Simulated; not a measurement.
# Timings for Ga8N8H22: PBE, PBE0 and more

Ga8N8H22 has 38 atoms, and is taken here with a charge of +1 and with spin multiplicity 2. A run at the PBE0-D4/def2-TZVP level (764 basis functions) needed 17 s, on one NVIDIA H100 GPU and 2 threads of an AMD EPYC 7R13 (Zen 3). Every run below took under a minute.

Neighbour distances: Ga–N 1.94 to 2.03 Å, Ga–H 1.56 to 1.58 Å, N–H 1.02 to 1.03 Å. Single points, computed with an electronic-structure code. Settings: def2-TZVP (764 functions); unrestricted; no search from other starts; density fitting. Hardware for each run: one NVIDIA H100 GPU and 2 threads of an AMD EPYC 7R13 (Zen 3).

| Method | Energy (hartree) | Wall time | Notes |
| --- | --- | --- | --- |
| PBE-D4 | −15847.65105 | 10 s | started from an earlier run |
| HF | −15834.72997 | 9.5 s | started from an earlier run |
| PBE0-D4 | −15847.98893 | 17 s |  |

No ratio to PBE-D4 is drawn for PBE0-D4, since the runs differ in settings.

The starting geometry is the same as above. Geometry optimisation, computed with an electronic-structure code. Settings: def2-SVP (478 functions); unrestricted; no search from other starts; density fitting. r²SCAN-D4 took 57 s on one NVIDIA H100 GPU and 2 threads of an AMD EPYC 7R13 (Zen 3). Result: energy −15847.75362 hartree.

The PBE0-D4/def2-TZVP run was launched with `dft run in.yaml --threads 2 --pin off --events-out ev --progress --plain --max-ram 32768MiB --backend cuda --devices 0, --max-vram 18GiB`.

Times are wall-clock times, each measured once on a shared host, where other jobs can slow it. Other jobs may have used the GPU too. The program was a development build of December 2026, and later builds may differ in speed. The results hold for the settings shown, and need not be converged.
